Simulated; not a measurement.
# How long does r²SCAN take for Li2TeS3?

The system is a crystal of composition Li2TeS3. A relaxation of cell and atoms at the r²SCAN+rVV10 level (6 atoms, 6×6×4 k mesh) needed 53 s, on 2 threads of an Arm Neoverse V2.

Starting cell: 6 atoms, space group P-6m2, edges of 4.437, 4.437 and 7.277 Å, angles of 90°, 90° and 120°, 20.68 Å³ per atom. Relaxation of cell and atoms, run with an electronic-structure code. Further output: fields on a grid. Settings: plane waves to 500 eV with PAW; a 6×6×4 k mesh; no spin polarisation. r²SCAN+rVV10 took 53 s on 2 threads of an Arm Neoverse V2. Result: relaxed volume 21.51 Å³/atom, no gap.

Starting cell: 6 atoms, space group P1, edges of 4.441, 4.377 and 7.307 Å, angles of 89.9°, 90.2° and 120.2°, 20.46 Å³ per atom. Relaxation of cell and atoms, computed with an electronic-structure code. Further output: fields on a grid. Settings: plane waves to 420 eV with PAW; a 6×6×4 k mesh; no spin polarisation. PBEsol took 13 min on 2 threads of an Arm Neoverse V2. Result: relaxed volume 19.87 Å³/atom, no gap.

The r²SCAN+rVV10 run was launched with `dft run input.yaml --threads 2 --pin off --max-ram 2211MiB --backend cpu --events-out ev --progress --plain --runs-dir out`.

Times are wall-clock times, each measured once on a shared host, where other jobs can slow it. The times of the program are those of a development build of December 2026. The results hold for the settings shown, and need not be converged.
